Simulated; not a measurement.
What HF and r²SCAN cost for GeSi2H4Se

GeSi2H4Se (SMILES [SiH]1=[Se]2[SiH2][GeH]12) has 8 atoms, and is taken here as neutral and with spin multiplicity 1. A run at the r²SCAN-D4/def2-SVP level (120 basis functions) finished in 2.6 s, on 2 threads of an Arm Neoverse V2.

Neighbour distances include: Ge–Se 2.62 Å, Si–Se 2.37 to 2.39 Å, Ge–Si 2.38 to 2.59 Å, Ge–H 1.60 Å. Single points, run with an electronic-structure code. Hardware for each run: 2 threads of an Arm Neoverse V2.

Method     Basis                     Energy (hartree)  Wall time  Notes
r²SCAN-D4  def2-SVP (120 functions)  −5059.13504       2.6 s      no search from other starts
HF         STO-3G (58 functions)     −4998.81510       0.38 s

No ratio is drawn from the two times, since the runs differ in settings.

The r²SCAN-D4/def2-SVP run was launched with:
    dft run input.yaml --threads 2 --pin off --max-ram 4350MiB --events-out events.jsonl --progress --plain --runs-dir runs

Each time is the wall time of a single run on a shared host, where other jobs can slow it. The times of the program are those of a development build of December 2026. Unless noted, its times include a search for a lower state from other starts. Results belong to these settings; their convergence is not shown here.
